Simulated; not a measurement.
What HF and r²SCAN cost for Si3H2F2

Si3H2F2 (SMILES F[SiH](F)[SiH]=[Si]) has 7 atoms, and is taken here as neutral and with spin multiplicity 3, which need not be its ground state. A run at the r²SCAN-D4/def2-SVP level (92 basis functions) took 6.3 s, on 1 thread of an Arm Neoverse V2.

Neighbour distances: Si–Si 2.21 to 2.29 Å, Si–F 1.63 Å, Si–H 1.46 to 1.51 Å. Single points, run with an electronic-structure code. Settings: unrestricted. Each one ran with 1 thread of an Arm Neoverse V2.

Method     Basis                    Energy (hartree)  Wall time  Notes
r²SCAN-D4  def2-SVP (92 functions)  −1068.76443       6.3 s      no search from other starts
HF         STO-3G (39 functions)    −1053.94477       1.2 s

No cost ratio is given, since the runs differ in settings.

The r²SCAN-D4/def2-SVP run was launched with:
    dft run input.yaml --threads 1 --pin off --max-ram 2610MiB --events-out events.jsonl --progress --plain --runs-dir runs

Each time is the wall time of a single run on a shared host, where other jobs can slow it. The program was a development build of December 2026, and later builds may differ in speed. Unless noted, its times include a search for a lower state from other starts. The results hold for the settings shown, and need not be converged.
